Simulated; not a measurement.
What PBE and CCSD(T) cost for NbS4

NbS4 has 5 atoms, and is taken here as neutral and with spin multiplicity 2. A run at the CCSD(T)/def2-SVP level (103 basis functions) finished in 25 s, on 4 threads of an Arm Neoverse V2, building on an earlier run.

Neighbour distances: Nb–S 2.14 to 2.59 Å, S–S 2.12 Å. Single points, computed with an electronic-structure code. Settings: unrestricted; no search from other starts; core potential; started from an earlier run. Each run used 4 threads of an Arm Neoverse V2.

Method     Basis                      Energy (hartree)  Correlation energy (hartree)  Wall time  Notes
PBE-D4     def2-TZVP (188 functions)  −1649.29614       –                             4.5 s
r²SCAN-D4  def2-TZVP (188 functions)  −1649.85682       –                             14 s
HSE06-D4   def2-TZVP (188 functions)  −1649.33565       –                             8.0 s
PBE0-D4    def2-TZVP (188 functions)  −1649.36450       –                             8.0 s
MP2        def2-TZVP (188 functions)  −1647.69672       −1.05932                      5.5 s      20 frozen orbitals
RPA@PBE    def2-TZVP (188 functions)  −1648.18629       −1.65150                      7.5 s      20 frozen orbitals
CCSD(T)    def2-SVP (103 functions)   −1646.93831       −0.87909                      25 s       20 frozen orbitals

No ratio to PBE-D4/def2-TZVP is drawn for the higher levels, because of different settings or a start from an earlier run. ⟨S²⟩ of the unrestricted determinant reaches 0.92, against 0.75 for a pure spin state.

The CCSD(T)/def2-SVP run was launched with:
    dft run in.yaml --threads 4 --pin off --events-out ev --progress --plain --max-ram 4787MiB

Each time is the wall time of a single run on a shared host, where other jobs can slow it. The times of the program are those of a development build of December 2026. Results belong to these settings; their convergence is not shown here.
